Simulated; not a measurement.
# Timings for CHCaFO: r²SCAN, PBE0 and more

CHCaFO (SMILES [F][Ca-]1[CH+][O]1) has 5 atoms, and is taken here as neutral and with spin multiplicity 3, which need not be its ground state. A run at the PBE0/def2-TZVPD level (162 basis functions) needed 9.0 s, on 1 thread of an Arm Neoverse V2.

Neighbour distances include: Ca–F 2.02 Å, Ca–O 2.23 Å, Ca–C 2.65 Å, C–O 1.21 Å. Single points, run with an electronic-structure code. Settings: unrestricted. Each run used 1 thread of an Arm Neoverse V2.

| Method | Basis | Energy (hartree) | Wall time | Notes |
| --- | --- | --- | --- | --- |
| r²SCAN-D4 | def2-SVP (71 functions) | −890.96167 | 3.6 s | no search from other starts |
| HF | STO-3G (29 functions) | −879.71774 | 0.22 s |  |

No ratio is drawn from the two times, since the runs differ in settings.

Another geometry was used too. Neighbour distances include: Ca–F 1.98 Å, Ca–O 2.26 Å, Ca–C 2.36 Å, C–O 1.26 Å. Single point, run with an electronic-structure code. Settings: def2-TZVPD (162 functions); unrestricted. PBE0 took 9.0 s on 1 thread of an Arm Neoverse V2. Result: energy −891.05568 hartree.

The PBE0/def2-TZVPD run was launched with `dft run input.yaml --threads 1 --pin off --max-ram 2610MiB --events-out events.jsonl --progress --plain --runs-dir runs`.

Times are wall-clock times, each measured once on a host shared with other jobs, which makes it rough. The program was a development build of December 2026, and later builds may differ in speed. Unless noted, its times include a search for a lower state from other starts. Results belong to these settings; their convergence is not shown here.
